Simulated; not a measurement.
How long does r²SCAN take for Si2PH7?

Si2PH7 (SMILES [SiH4].[SiH]#[PH2]) has 10 atoms, and is taken here as neutral and with spin multiplicity 1. A run at the r²SCAN-D4/def2-SVP level (89 basis functions) finished in 1.2 s, on 2 threads of an Arm Neoverse V2. Every run below took under ten seconds.

Neighbour distances: Si–P 2.23 Å, P–H 1.39 Å, Si–H 1.46 to 1.50 Å. No bond of normal length joins SiPH3 and SiH4, which come within 2.86 Å. Single points, computed with an electronic-structure code. Hardware for each run: 2 threads of an Arm Neoverse V2.

Method     Basis                    Energy (hartree)  Wall time  Notes
r²SCAN-D4  def2-SVP (89 functions)  −924.07386        1.2 s      no search from other starts
HF         STO-3G (34 functions)    −912.09412        0.10 s

No cost ratio is given, since the runs differ in settings.

The r²SCAN-D4/def2-SVP run was launched with:
    dft run input.yaml --threads 2 --pin off --max-ram 4350MiB --events-out events.jsonl --progress --plain --runs-dir runs

Each time is the wall time of a single run on a host shared with other jobs, which makes it rough. The program was a development build of December 2026, and later builds may differ in speed. Unless noted, its times include a search for a lower state from other starts. The results hold for the settings shown, and need not be converged.
